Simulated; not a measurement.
# Timings for CH5F2GeO: r²SCAN and PBE0

CH5F2GeO (SMILES [CH3][Ge]([OH2+])([F])[F]) has 10 atoms, and is taken here with a charge of +1 and with spin multiplicity 3, which need not be its ground state. A run at the PBE0/def2-TZVPD level (256 basis functions) needed 19 s, on 2 threads of an Intel Xeon 6975P-C (Granite Rapids). Every run below took under a minute.

Neighbour distances include: Ge–F 1.73 Å, Ge–O 2.01 Å, Ge–C 1.90 Å, O–H 0.98 Å. Single point, run with an electronic-structure code. Settings: def2-TZVPD (256 functions); unrestricted. PBE0 took 19 s on 2 threads of an Intel Xeon 6975P-C (Granite Rapids). Result: energy −2392.14235 hartree.

Another geometry was used too. Neighbour distances include: Ge–F 1.71 Å, Ge–O 2.10 Å, Ge–C 1.98 Å, O–H 0.97 Å. Single point, run with an electronic-structure code. Settings: def2-SVP (113 functions); unrestricted; no search from other starts. r²SCAN-D4 took 2.3 s on 2 threads of an Intel Xeon 6975P-C (Granite Rapids). Result: energy −2391.93580 hartree.

The PBE0/def2-TZVPD run was launched with `dft run input.yaml --threads 2 --pin off --max-ram 4350MiB --events-out events.jsonl --progress --plain --runs-dir runs`.

Each time is the wall time of a single run on a host shared with other jobs, which makes it rough. The times of the program are those of a development build of December 2026. Unless noted, its times include a search for a lower state from other starts. Results belong to these settings; their convergence is not shown here.
